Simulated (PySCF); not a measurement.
# Timings for C4H5BrO: KT3 and PBE0

C4H5BrO (SMILES C=C(Br)C(C)=O) has 11 atoms, and is taken here as neutral and with spin multiplicity 1. A TDDFT calculation at the PBE0/def2-SVPD level (184 basis functions) finished in 21 s in PySCF, on 1 thread of an Arm Neoverse V1. Every run below took under a minute.

Neighbour distances: C–Br 1.90 Å, C–O 1.21 Å, C–C 1.33 to 1.50 Å, C–H 1.08 to 1.09 Å. TDDFT calculations with polarisability, computed with PySCF 2.14.0 (with in-house routines). Settings: def2-SVPD (184 functions); density fitting. Each one ran with 1 thread of an Arm Neoverse V1.

| Method | Lowest singlet excitation (eV) | HOMO–LUMO gap (eV) | Wall time | Notes |
| --- | --- | --- | --- | --- |
| KT3 | 3.41 | 3.30 | 27 s | 1 singlet and 5 triplets |
| PBE0 | 3.72 | 5.61 | 21 s | 6 singlets and 2 triplets |

No cost ratio is given, since the runs differ in settings.

Each time is the wall time of a single run on a host shared with other jobs, which makes it rough. Results belong to these settings; their convergence is not shown here.
